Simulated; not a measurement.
# What PBEsol and r²SCAN cost for Mg2Zn

The system is a crystal of composition Mg2Zn. A run at the r²SCAN level (6 atoms, 12×8×12 k mesh) took 3.9 min, on 2 threads of an Arm Neoverse N1. Every run below took under five minutes.

Cell: 6 atoms, space group Amm2, edges of 3.095, 4.856 and 8.076 Å, angles of 90°, 101° and 90°, 19.86 Å³ per atom. Single points with forces, stress, Bader charges and fields on a grid, computed with an electronic-structure code. Settings: plane waves to 500 eV with PAW; a 12×8×12 k mesh; no spin polarisation. Each one ran with 2 threads of an Arm Neoverse N1.

| Method | Gap (eV) | Pressure (GPa) | Largest force (eV/Å) | Wall time |
| --- | --- | --- | --- | --- |
| PBEsol | none | −1.7 | 0.102 | 2.9 min |
| r²SCAN | none | −1.5 | 0.106 | 3.9 min |

No cost ratio is given, since the runs differ in settings.

The r²SCAN run was launched with `dft run input.yaml --threads 2 --pin off --max-ram 4096MiB --backend cpu --events-out ev --progress --plain --runs-dir out`.

Times are wall-clock times, each measured once on a shared host, where other jobs can slow it. The program was a development build of December 2026, and later builds may differ in speed. Results belong to these settings; their convergence is not shown here.
